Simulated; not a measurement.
# Timings for InAlSnSiH2: MP2 and CCSD(T)

InAlSnSiH2 has 6 atoms, and is taken here with a charge of +1 and with spin multiplicity 2. A run at the CCSD(T)/def2-SVP level (98 basis functions) needed 20 s, on 2 threads of an Intel Xeon 6975P-C (Granite Rapids). Every run below took under a minute.

Neighbour distances include: Sn–Si 2.49 Å, Al–Sn 2.65 Å, In–Si 3.08 Å, In–Al 3.09 Å. Single points, computed with an electronic-structure code. Settings: unrestricted; core potential. Hardware for each run: 2 threads of an Intel Xeon 6975P-C (Granite Rapids).

| Method | Basis | Energy (hartree) | Correlation energy (hartree) | Wall time | Notes |
| --- | --- | --- | --- | --- | --- |
| MP2 | def2-TZVPP (212 functions) | −935.12316 | −0.75880 | 42 s | 18 frozen orbitals |
| CCSD(T) | def2-SVP (98 functions) | −934.53593 | −0.37018 | 20 s | 18 frozen orbitals |

No ratio is drawn from the two times, since the runs differ in settings.

The CCSD(T)/def2-SVP run was launched with `dft run input.yaml --threads 2 --pin off --max-ram 4350MiB --events-out events.jsonl --progress --plain --runs-dir runs`.

Times are wall-clock times, each measured once on a shared host, where other jobs can slow it. The program was a development build of December 2026, and later builds may differ in speed. Unless noted, its times include a search for a lower state from other starts. Results belong to these settings; their convergence is not shown here.
